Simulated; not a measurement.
# The cost of calculations on CH3Al

CH3Al has 5 atoms, and is taken here with a charge of +1 and with spin multiplicity 4, which need not be its ground state. A run at the CCSDT(Q)/cc-pVDZ level (47 basis functions) needed 27 s, on 1 thread of an Arm Neoverse V1. Every run below took under a minute.

Neighbour distances: Al–C 2.00 Å, C–H 1.09 Å. Single points, computed with an electronic-structure code. Each run used 1 thread of an Arm Neoverse V1.

| Method | Basis | Energy (hartree) | Correlation energy (hartree) | Wall time | Notes |
| --- | --- | --- | --- | --- | --- |
| PBE | cc-pVDZ (47 functions) | −281.61267 | – | 4.8 s | unrestricted |
| B97M-V | cc-pVDZ (47 functions) | −281.74753 | – | 32 s | unrestricted |
| r²SCAN | cc-pVDZ (47 functions) | −281.76872 | – | 12 s | unrestricted |
| HF | cc-pVDZ (47 functions) | −281.09072 | – | 0.81 s | unrestricted |
| B3LYP | cc-pVDZ (47 functions) | −281.83029 | – | 5.5 s | unrestricted |
| PBE0 | cc-pVDZ (47 functions) | −281.65080 | – | 3.2 s | unrestricted |
| ωB97M-V | cc-pVDZ (47 functions) | −281.75333 | – | 15 s | unrestricted |
| B2PLYP | cc-pVDZ (47 functions) | −281.64410 | – | 3.9 s | 6 frozen orbitals; unrestricted |
| MP2 | cc-pVDZ (47 functions) | −281.22693 | −0.13889 | 1.3 s | 6 frozen orbitals; restricted open-shell |
| RPA@PBE | cc-pVDZ (47 functions) | −281.36611 | −0.28778 | 7.0 s | 6 frozen orbitals; unrestricted |
| SC-NEVPT2(7,8) | 6-31G (28 functions) | −281.13550 | – | 11 s | frozen core; restricted open-shell |
| CCSD(T) | cc-pVDZ (47 functions) | −281.25545 | −0.16473 | 5.5 s | 6 frozen orbitals; unrestricted |
| CCSDT(Q) | cc-pVDZ (47 functions) | −281.25614 | −0.16542 | 27 s | 6 frozen orbitals; unrestricted |

No ratio to PBE/cc-pVDZ is drawn for the higher levels, because of different settings or searches for a lower state. CCSDT(Q)/cc-pVDZ lies 0.69 millihartree below CCSD(T)/cc-pVDZ.

The CCSDT(Q)/cc-pVDZ run was launched with `dft run in.yaml --threads 1 --pin off --events-out ev --progress --plain --max-ram 2393MiB`.

Times are wall-clock times, each measured once on a shared host, where other jobs can slow it. The program was a development build of December 2026, and later builds may differ in speed. Unless noted, its times include a search for a lower state from other starts. The results hold for the settings shown, and need not be converged.
